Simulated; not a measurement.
# CHS2Se at 2 levels of theory: results, times and hardware

CHS2Se has 5 atoms, and is taken here with a charge of −1 and with spin multiplicity 1. A run at the r²SCAN-D4/def2-SVPD level (123 basis functions) needed 2.1 s, on 2 threads of an Intel Xeon at 2.7 GHz. Every run below took under ten seconds.

Neighbour distances: C–S 1.54 to 1.57 Å, Se–H 1.39 Å. No bond of normal length joins CS2 and HSe, which come within 3.22 Å. Single points, computed with an electronic-structure code. Hardware for each run: 2 threads of an Intel Xeon at 2.7 GHz.

| Method | Basis | Energy (hartree) | Wall time | Notes |
| --- | --- | --- | --- | --- |
| r²SCAN-D4 | def2-SVPD (123 functions) | −3236.06537 | 2.1 s | no search from other starts |
| HF | STO-3G (42 functions) | −3197.69399 | 0.30 s |  |

No cost ratio is given, since the runs differ in settings.

The r²SCAN-D4/def2-SVPD run was launched with `dft run input.yaml --threads 2 --pin off --max-ram 4350MiB --events-out events.jsonl --progress --plain --runs-dir runs`.

Each time is the wall time of a single run on a shared host, where other jobs can slow it. The times of the program are those of a development build of December 2026. Unless noted, its times include a search for a lower state from other starts. Results belong to these settings; their convergence is not shown here.
